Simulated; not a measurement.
# Si2N2H4F2 at 11 levels of theory: results, times and hardware

Si2N2H4F2 has 10 atoms, and is taken here as neutral and with spin multiplicity 1. A run at the CCSD(T)/def2-TZVPP level (264 basis functions) needed 1.7 min, on 4 threads of an Intel Xeon Platinum 8581C (Emerald Rapids).

Neighbour distances include: Si–Si 2.49 Å, Si–F 1.59 Å, Si–N 1.72 Å, Si–H 1.47 Å. Single points, run with an electronic-structure code. Hardware for each run: 4 threads of an Intel Xeon Platinum 8581C (Emerald Rapids).

| Method | Basis | Energy (hartree) | Correlation energy (hartree) | HOMO–LUMO gap (eV) | Dipole (D) | Wall time | Notes |
| --- | --- | --- | --- | --- | --- | --- | --- |
| LDA | def2-TZVPP (264 functions) | −886.52168 | – | 5.79 | – | 1.1 s |  |
| BLYP-D4 | def2-TZVPP (264 functions) | −890.95672 | – | 5.78 | – | 1.6 s |  |
| B97M-V | def2-TZVPP (264 functions) | −890.76035 | – | 6.47 | – | 4.5 s |  |
| r²SCAN-D4 | def2-TZVPP (264 functions) | −890.80981 | – | 6.60 | 1.80 | 2.8 s | also forces |
| HSE06-D4 | def2-TZVPP (264 functions) | −890.41637 | – | 7.33 | – | 3.3 s |  |
| PBE0-D4 | def2-TZVPP (264 functions) | −890.44322 | – | 8.10 | – | 2.8 s |  |
| r²SCANh-D4 | def2-TZVPP (264 functions) | −890.79081 | – | 7.41 | – | 3.7 s |  |
| PBE-QIDH | def2-TZVPP (264 functions) | −890.23757 | – | – | – | 4.5 s | 14 frozen orbitals |
| MP2 | def2-QZVPP (488 functions) | −889.67058 | −1.23514 | – | – | 22 s | 14 frozen orbitals |
| RPA@PBE | def2-TZVPP (264 functions) | −890.09529 | −1.77348 | – | – | 3.5 s | 14 frozen orbitals |
| CCSD(T) | def2-TZVPP (264 functions) | −889.60263 | −1.20160 | – | – | 1.7 min | 14 frozen orbitals |

With matching settings and hardware, PBE-QIDH/def2-TZVPP took about 4.1 times as long as LDA/def2-TZVPP, RPA@PBE/def2-TZVPP about 3.2 times and CCSD(T)/def2-TZVPP about 95 times. No ratio to LDA/def2-TZVPP is drawn for r²SCAN-D4/def2-TZVPP or MP2/def2-QZVPP, since the runs differ in settings.

The CCSD(T)/def2-TZVPP run was launched with `dft run in.yaml --threads 4 --pin off --events-out ev --progress --plain --max-ram 10444MiB`.

Times are wall-clock times, each measured once on a host shared with other jobs, which makes it rough. The program was a development build of December 2026, and later builds may differ in speed. Unless noted, its times include a search for a lower state from other starts. Results belong to these settings; their convergence is not shown here.
